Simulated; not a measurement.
The cost of calculations on GaAlSiH3O

GaAlSiH3O has 7 atoms, and is taken here as neutral and with spin multiplicity 2. A run at the r²SCAN-D4/def2-SVP level (97 basis functions) needed 2.1 s, on 2 threads of an Intel Xeon 6975P-C (Granite Rapids). Every run below took under ten seconds.

Neighbour distances include: Ga–Si 2.77 Å, Ga–Al 2.87 Å, Ga–O 2.18 Å, Si–O 1.61 Å. Single points, computed with an electronic-structure code. Settings: unrestricted. Each run used 2 threads of an Intel Xeon 6975P-C (Granite Rapids).

Method     Basis                    Energy (hartree)  Wall time  Notes
r²SCAN-D4  def2-SVP (97 functions)  −2533.23407       2.1 s      no search from other starts
HF         STO-3G (44 functions)    −2501.14201       6.3 s

No ratio is drawn from the two times, since the runs differ in settings. ⟨S²⟩ of the unrestricted determinant reaches 1.79, against 0.75 for a pure spin state.

The r²SCAN-D4/def2-SVP run was launched with:
    dft run input.yaml --threads 2 --pin off --max-ram 4350MiB --events-out events.jsonl --progress --plain --runs-dir runs

Times are wall-clock times, each measured once on a host shared with other jobs, which makes it rough. The program was a development build of December 2026, and later builds may differ in speed. Unless noted, its times include a search for a lower state from other starts. Results belong to these settings; their convergence is not shown here.
